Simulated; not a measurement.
# How long does CCSD(T) take for BSnSiO?

BSnSiO (SMILES O1[B]2[Sn]=[Si]12) has 4 atoms, and is taken here as neutral and with spin multiplicity 2. A run at the CCSD(T)/def2-SVP level (72 basis functions) took 12 s, on 1 thread of an Intel Xeon 6975P-C (Granite Rapids). Every run below took under a minute.

Neighbour distances include: Sn–Si 2.71 Å, B–Sn 2.23 Å, Si–O 1.91 Å, B–Si 2.15 Å. Single points, computed with an electronic-structure code. Settings: unrestricted; core potential. Each one ran with 1 thread of an Intel Xeon 6975P-C (Granite Rapids).

| Method | Basis | Energy (hartree) | Correlation energy (hartree) | Dipole (D) | Wall time | Notes |
| --- | --- | --- | --- | --- | --- | --- |
| PBE0 | def2-TZVPD (176 functions) | −603.68553 | – | 1.37 | 11 s | also forces |
| MP2 | def2-TZVPP (154 functions) | −602.58468 | −0.71551 | – | 22 s | 11 frozen orbitals |
| CCSD(T) | def2-SVP (72 functions) | −602.10932 | −0.47183 | – | 12 s | 11 frozen orbitals |

No ratio to PBE0/def2-TZVPD is drawn for MP2/def2-TZVPP or CCSD(T)/def2-SVP, since the runs differ in settings.

The CCSD(T)/def2-SVP run was launched with `dft run input.yaml --threads 1 --pin off --max-ram 2610MiB --events-out events.jsonl --progress --plain --runs-dir runs`.

Each time is the wall time of a single run on a host shared with other jobs, which makes it rough. The times of the program are those of a development build of December 2026. Unless noted, its times include a search for a lower state from other starts. Results belong to these settings; their convergence is not shown here.
